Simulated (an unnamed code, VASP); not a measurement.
TlPF6: results and run times by method

The system is a periodic cell of composition TlPF6. A run at the r²SCAN level (8 atoms, 4×4×4 k mesh) took 4.6 min in VASP, with 1 MPI rank on an Intel Xeon.

Starting cell: 8 atoms, space group P-1, edges of 5.825 Å, angles of 55.6°, 15.69 Å³ per atom. Relaxation of cell and atoms, run with the unnamed code. Settings: plane waves to 420 eV with PAW; a 6×6×6 k mesh; no spin polarisation; PBE-D3(BJ). Result: relaxed volume 15.72 Å³/atom, gap 6.02 eV.

Another cell: 8 atoms, space group R-3m, edges of 5.661 Å, angles of 56°, 14.53 Å³ per atom. Single point with forces, stress and fields on a grid, run with VASP 6.6.1. Settings: plane waves to 660 eV with PAW (F, P, Tl_d); a 4×4×4 k mesh; no spin polarisation. r²SCAN took 4.6 min with 1 MPI rank on an Intel Xeon. Result: gap 6.32 eV, pressure 0.0 GPa, largest force 0.016 eV/Å.

The time of r²SCAN includes a first step with PBE, which took 67 s.

Each step of the r²SCAN run was launched with:
    mpirun -np 1 vasp_std > vasp.out

Each time is the wall time of a single run on a shared host, where other jobs can slow it. Gaps are read on the k mesh, which can miss the band edges. Results belong to these settings; their convergence is not shown here.
